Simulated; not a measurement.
# How long does B3LYP5 take for AlSiH2SBr?

AlSiH2SBr has 6 atoms, and is taken here with a charge of −1 and with spin multiplicity 2. A run at the B3LYP5/6-31G* level (90 basis functions) took 3.5 s, on 2 threads of an Intel Xeon 6975P-C (Granite Rapids). Every run below took under ten seconds.

Neighbour distances include: Al–Br 2.23 Å, Si–S 2.21 Å, Al–S 2.16 Å, Al–Si 2.31 Å. Single point, computed with an electronic-structure code. Settings: STO-3G (47 functions); unrestricted. LDA took 0.50 s on 2 threads of an Intel Xeon 6975P-C (Granite Rapids). Result: energy −3459.07202 hartree.

Another geometry was used too. Neighbour distances include: Al–Br 2.26 Å, Si–S 2.38 Å, Al–S 2.32 Å, Al–Si 2.67 Å. The geometry need not be a minimum. Single point, run with an electronic-structure code. Settings: 6-31G* (90 functions); restricted open-shell. B3LYP5 took 3.5 s on 2 threads of an Intel Xeon 6975P-C (Granite Rapids). Result: energy −3504.99577 hartree.

The B3LYP5/6-31G* run was launched with `dft run in.yaml --threads 2 --pin off --events-out ev --progress --plain --max-ram 4352MiB`.

Each time is the wall time of a single run on a host shared with other jobs, which makes it rough. The times of the program are those of a development build of December 2026. Unless noted, its times include a search for a lower state from other starts. The results hold for the settings shown, and need not be converged.
